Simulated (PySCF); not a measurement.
# The cost of calculations on C4H7GeNO2

C4H7GeNO2 (SMILES COc1c[c]([GeH3])on1) has 15 atoms, and is taken here as neutral and with spin multiplicity 1. An NMR calculation at the mPW1PW91/pcSseg-1 level (195 basis functions) needed 31 s in PySCF, on 1 thread of an Arm Neoverse V1. Every run below took under a minute.

Neighbour distances include: Ge–C 1.93 Å, N–O 1.36 Å, C–O 1.33 to 1.42 Å, C–N 1.31 Å. NMR calculation, run with PySCF 2.14.0 (with in-house routines). Settings: pcSseg-1 (195 functions); density fitting; continuum solvent, methanol. mPW1PW91 took 31 s on 1 thread of an Arm Neoverse V1. Result: mean C shielding 53.2 ppm, mean H shielding 27.18 ppm, HOMO–LUMO gap 6.99 eV.

Another geometry was used too. Neighbour distances include: Ge–C 1.93 Å, N–O 1.37 Å, C–O 1.33 to 1.42 Å, C–N 1.31 Å. NMR calculation, computed with PySCF 2.14.0 (with in-house routines). Settings: pcSseg-1 (195 functions); density fitting; continuum solvent, methanol. LDA took 17 s on 1 thread of an Arm Neoverse V1. Result: mean C shielding 48.8 ppm, mean H shielding 26.45 ppm, HOMO–LUMO gap 4.67 eV.

Each time is the wall time of a single run on a shared host, where other jobs can slow it. Results belong to these settings; their convergence is not shown here.
